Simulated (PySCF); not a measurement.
# C5H8PS at 3 levels of theory: results, times and hardware

C5H8PS (SMILES [CH-]=CP(C)(=S)C=C) has 15 atoms, and is taken here with a charge of −1 and with spin multiplicity 1. A run at the PBE0-D3(BJ)/ma-def2-SVP level (174 basis functions) needed 20 s in PySCF, on 1 thread of an Intel Xeon at 2.5 GHz. Every run below took under a minute.

Neighbour distances: P–S 1.94 Å, C–P 1.80 to 1.87 Å, C–C 1.33 Å, C–H 1.08 to 1.11 Å. Single points, run with PySCF 2.14.0 (with in-house routines). Settings: density fitting. Hardware for each run: 1 thread of an Intel Xeon at 2.5 GHz.
- B97-2 (6-31G, 87 functions; continuum solvent, benzonitrile): 11 s; energy −934.71634 hartree, HOMO–LUMO gap 3.68 eV
- PBE0-D3(BJ) (ma-def2-SVP, 174 functions): 20 s; energy −933.97664 hartree, HOMO–LUMO gap 3.05 eV
- ωB97X-D3(BJ) (ma-def2-SVP, 174 functions): 25 s; energy −934.61177 hartree, HOMO–LUMO gap 6.91 eV

No ratio to B97-2/6-31G is drawn for PBE0-D3(BJ)/ma-def2-SVP or ωB97X-D3(BJ)/ma-def2-SVP, since the runs differ in settings.

Times are wall-clock times, each measured once on a host shared with other jobs, which makes it rough. The results hold for the settings shown, and need not be converged.
